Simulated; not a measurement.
# What PBE and RPA@PBE cost for C14H18FLaO

C14H18FLaO has 35 atoms, and is taken here as neutral and with spin multiplicity 1. A run at the RPA@PBE/def2-SVP level (346 basis functions) took 7.0 s, on one NVIDIA H100 GPU and 2 threads of an AMD EPYC 7R13 (Zen 3), building on an earlier run. Every run below took under a minute.

Neighbour distances include: La–F 2.19 Å, La–O 2.57 Å, La–C 2.83 to 3.51 Å, C–O 1.45 to 1.46 Å. Single points, run with an electronic-structure code. Settings: core potential. Each one ran with one NVIDIA H100 GPU and 2 threads of an AMD EPYC 7R13 (Zen 3).

| Method | Basis | Energy (hartree) | Correlation energy (hartree) | HOMO–LUMO gap (eV) | Dipole (D) | Wall time | Notes |
| --- | --- | --- | --- | --- | --- | --- | --- |
| PBE-D4 | def2-SVP (346 functions) | −749.77910 | – | 4.04 | – | 5.5 s | no search from other starts; started from an earlier run |
| r²SCAN-D4 | def2-TZVP (644 functions) | −751.03281 | – | 4.33 | 5.79 | 11 s | no search from other starts; density fitting; started from an earlier run; also forces |
| PBE0-D4 | def2-SVP (346 functions) | −749.83148 | – | 5.85 | – | 6.5 s | no search from other starts; started from an earlier run |
| B2GP-PLYP | def2-SVPD (505 functions) | −749.63640 | – | – | – | 17 s | 16 frozen orbitals; density fitting |
| MP2 | def2-SVP (346 functions) | −748.17938 | −2.48208 | – | – | 3.8 s | 16 frozen orbitals; no search from other starts; started from an earlier run |
| RPA@PBE | def2-SVP (346 functions) | −749.43149 | −3.86570 | – | – | 7.0 s | 16 frozen orbitals; no search from other starts; started from an earlier run |

No ratio to PBE-D4/def2-SVP is drawn for the higher levels, because of different settings or a start from an earlier run.

The RPA@PBE/def2-SVP run was launched with `dft run in.yaml --threads 2 --pin off --events-out ev --progress --plain --max-ram 32768MiB --backend cuda --devices 0, --max-vram 18GiB`.

Each time is the wall time of a single run on a shared host, where other jobs can slow it. Other jobs may have used the GPU too. The times of the program are those of a development build of December 2026. Unless noted, its times include a search for a lower state from other starts. Results belong to these settings; their convergence is not shown here.
